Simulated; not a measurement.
# What PBE and RPA@PBE cost for Ag3H3

Ag3H3 has 6 atoms, and is taken here as neutral and with spin multiplicity 3, which need not be its ground state. A run at the RPA@PBE/def2-TZVP level (138 basis functions) finished in 6.0 s, on 4 threads of an Arm Neoverse V1, building on an earlier run.

Neighbour distances: Ag–Ag 2.74 to 3.54 Å, Ag–H 1.72 to 2.00 Å. Single points, run with an electronic-structure code. Settings: unrestricted; no search from other starts. Each one ran with 4 threads of an Arm Neoverse V1.

| Method | Basis | Energy (hartree) | Correlation energy (hartree) | Wall time | Notes |
| --- | --- | --- | --- | --- | --- |
| LDA | def2-TZVP (138 functions) | −441.92414 | – | 1.3 s | core potential; started from an earlier run |
| PBE-D4 | def2-TZVP (138 functions) | −442.74798 | – | 2.9 s | core potential; started from an earlier run |
| B97M-V | def2-TZVP (138 functions) | −442.67826 | – | 11 s | core potential; started from an earlier run |
| r²SCAN-D4 | def2-TZVP (138 functions) | −442.85723 | – | 8.0 s | core potential; started from an earlier run |
| HF | STO-3G (84 functions) | −15441.45328 | – | 9.5 s |  |
| BHLYP-D4 | def2-TZVP (138 functions) | −442.37890 | – | 5.0 s | core potential; started from an earlier run |
| PBE0-D4 | def2-TZVP (138 functions) | −442.67417 | – | 3.9 s | core potential; started from an earlier run |
| r²SCANh-D4 | def2-TZVP (138 functions) | −442.80061 | – | 7.5 s | core potential; started from an earlier run |
| PBE-QIDH | def2-TZVP (138 functions) | −442.27032 | – | 16 s | no frozen orbitals; core potential; started from an earlier run |
| RPA@PBE | def2-TZVP (138 functions) | −441.89525 | −2.03244 | 6.0 s | no frozen orbitals; core potential; started from an earlier run |

No ratio to PBE-D4/def2-TZVP is drawn for the higher levels, because of a start from an earlier run. ⟨S²⟩ of the unrestricted determinant reaches 3.00, against 2.00 for a pure spin state.

The RPA@PBE/def2-TZVP run was launched with `dft run in.yaml --threads 4 --pin off --events-out ev --progress --plain --max-ram 3916MiB`.

Times are wall-clock times, each measured once on a shared host, where other jobs can slow it. The program was a development build of December 2026, and later builds may differ in speed. The results hold for the settings shown, and need not be converged.
